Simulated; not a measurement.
# Timings for BN: PBE and r²SCAN

The system is a crystal of composition BN. A relaxation of cell and atoms at the r²SCAN level (4 atoms, 6×6×4 k mesh) finished in 26 s, on 1 thread of an Arm Neoverse V2.

Starting cell: 4 atoms, space group P4/nmm, edges of 3.096, 3.096 and 3.912 Å, angles of 90°, 9.37 Å³ per atom. Relaxations of cell and atoms, run with an electronic-structure code. Settings: a 6×6×4 k mesh; no spin polarisation.

| Method | Basis | Relaxed volume (Å³/atom) | Gap (eV) | Wall time | Hardware |
| --- | --- | --- | --- | --- | --- |
| PBE | PAW, 420 eV | 10.53 | none | 16 s | 1 thread, Arm Neoverse V1 |
| r²SCAN | PAW, 500 eV | 9.34 | none | 26 s | 1 thread, Arm Neoverse V2 |

No ratio is drawn from the two times, since the runs differ in hardware and settings.

The r²SCAN run was launched with `dft run input.yaml --threads 1 --pin off --max-ram 3072MiB --backend cpu --events-out ev --progress --plain --runs-dir out`.

Each time is the wall time of a single run on a shared host, where other jobs can slow it. The times of the program are those of a development build of December 2026. Results belong to these settings; their convergence is not shown here.
